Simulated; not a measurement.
What PBE and r²SCAN cost for La37O54

The system is a supercell of composition La37O54 with a charge of +2 per cell. A run at the r²SCAN level (91 atoms, 1×1×1 k mesh) finished in 6.2 s, on one NVIDIA H100 GPU and 4 threads of an AMD EPYC 7R13 (Zen 3). Every run below took under ten seconds.

Cell: 91 atoms, edges of 11.822, 11.822 and 12.376 Å, angles of 90°, 90° and 120°, 16.46 Å³ per atom. Single points with forces, run with an electronic-structure code. Settings: a 1×1×1 k mesh; spin-polarised; total moment held. Each one ran with one NVIDIA H100 GPU and 4 threads of an AMD EPYC 7R13 (Zen 3).

Method  Basis                         Gap (eV)  Largest force (eV/Å)  Net moment (μB)  Wall time  Notes
PBE     PAW (an earlier set), 420 eV  0.12      0.030                 1.00             4.0 s      started from an earlier run
r²SCAN  PAW (an earlier set), 500 eV  0.26      0.064                 1.00             6.2 s

No cost ratio is given, since the runs differ in settings.

Each time is the wall time of a single run on a host shared with other jobs, which makes it rough. Other jobs may have used the GPU too. The times of the program are those of a development build of December 2026. With spin, its times can include a search for a lower state. Gaps lie between the cell's highest filled and lowest empty level on the k mesh. Results belong to these settings; their convergence is not shown here.
